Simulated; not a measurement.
# CH4F3NTi: results and run times by method

CH4F3NTi has 10 atoms, and is taken here as neutral and with spin multiplicity 3, which need not be its ground state. A run at the r²SCAN-D4/def2-SVP level (121 basis functions) took 6.6 s, on 2 threads of an Arm Neoverse V1. Every run below took under ten seconds.

Neighbour distances include: Ti–F 1.72 to 1.76 Å, Ti–N 2.04 Å, C–N 1.36 Å, Ti–H 1.64 Å. Single points, computed with an electronic-structure code. Settings: unrestricted. Each one ran with 2 threads of an Arm Neoverse V1.
- r²SCAN-D4 (def2-SVP, 121 functions; no search from other starts): 6.6 s; energy −1243.74671 hartree
- HF (STO-3G, 47 functions): 0.98 s; energy −1227.66441 hartree

No cost ratio is given, since the runs differ in settings.

The r²SCAN-D4/def2-SVP run was launched with `dft run input.yaml --threads 2 --pin off --max-ram 5220MiB --events-out events.jsonl --progress --plain --runs-dir runs`.

Each time is the wall time of a single run on a shared host, where other jobs can slow it. The program was a development build of December 2026, and later builds may differ in speed. Unless noted, its times include a search for a lower state from other starts. The results hold for the settings shown, and need not be converged.
